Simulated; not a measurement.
# How long does CCSD(T) take for C7H12?

C7H12 has 19 atoms, and is taken here with a charge of +1 and with spin multiplicity 2. A run at the CCSD(T)/def2-TZVPP level (385 basis functions) needed 3.9 min, on one NVIDIA H100 GPU and 2 threads of an AMD EPYC 7R13 (Zen 3). Every run below took under five minutes.

Neighbour distances: C–C 1.33 to 1.54 Å, C–H 1.08 to 1.10 Å. Single points, run with an electronic-structure code. Settings: unrestricted. Hardware for each run: one NVIDIA H100 GPU and 2 threads of an AMD EPYC 7R13 (Zen 3).

| Method | Basis | Energy (hartree) | Correlation energy (hartree) | Wall time | Notes |
| --- | --- | --- | --- | --- | --- |
| PBE-D4 | def2-TZVPP (385 functions) | −273.36282 | – | 12 s |  |
| r²SCAN-D4 | def2-TZVPP (385 functions) | −273.56562 | – | 8.5 s |  |
| B3LYP-D4 | def2-TZVPP (385 functions) | −273.76165 | – | 9.0 s |  |
| PBE0-D4 | def2-TZVPP (385 functions) | −273.40463 | – | 10 s |  |
| ωB97M-V | def2-TZVPP (385 functions) | −273.58030 | – | 9.6 s |  |
| B2PLYP | def2-TZVPP (385 functions) | −273.46105 | – | 10 s | 7 frozen orbitals |
| MP2 | def2-QZVPP (759 functions) | −273.06813 | −1.19307 | 23 s | 7 frozen orbitals |
| CCSD(T) | def2-TZVPP (385 functions) | −273.10848 | −1.24577 | 3.9 min | 7 frozen orbitals |

No ratio to PBE-D4/def2-TZVPP is drawn for the higher levels, because of different settings or searches for a lower state. A busy host probably lengthened several of these runs.

The CCSD(T)/def2-TZVPP run was launched with `dft run in.yaml --threads 2 --pin off --events-out ev --progress --plain --max-ram 32768MiB --backend cuda --devices 0, --max-vram 18GiB`.

Times are wall-clock times, each measured once on a host shared with other jobs, which makes it rough. Other jobs may have used the GPU too. The times of the program are those of a development build of December 2026. Unless noted, its times include a search for a lower state from other starts. Results belong to these settings; their convergence is not shown here.
